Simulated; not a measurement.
# HSeO2: results and run times by method

HSeO2 has 4 atoms, and is taken here with a charge of −1 and with spin multiplicity 1. A run at the CCSD(T)/def2-TZVPPD level (154 basis functions) finished in 56 s, on 2 threads of an Arm Neoverse V1. Every run below took under a minute.

Neighbour distances: Se–O 1.98 Å, O–O 1.43 Å, O–H 0.96 Å. Single points, run with an electronic-structure code. Settings: def2-TZVPPD (154 functions). Hardware for each run: 2 threads of an Arm Neoverse V1.
- PBE-D4: 1.8 s; energy −2552.06539 hartree
- r²SCAN-D4: 3.8 s; energy −2552.47822 hartree
- B3LYP-D4: 2.7 s; energy −2552.60816 hartree
- PBE0-D4: 2.6 s; energy −2552.11848 hartree, HOMO–LUMO gap 3.66 eV
- ωB97M-V: 10 s; energy −2552.38877 hartree
- CCSD(T) (11 frozen orbitals): 56 s; energy −2550.87614 hartree, correlation energy −0.80081 hartree

At the same numerical settings on the same kind of machine, r²SCAN-D4 took about 2.1 times as long as PBE-D4, ωB97M-V about 5.6 times and CCSD(T) about 31 times.

The CCSD(T) run was launched with `dft run in.yaml --threads 2 --pin off --events-out ev --progress --plain --max-ram 4352MiB`.

Each time is the wall time of a single run on a shared host, where other jobs can slow it. The times of the program are those of a development build of December 2026. Unless noted, its times include a search for a lower state from other starts. Results belong to these settings; their convergence is not shown here.
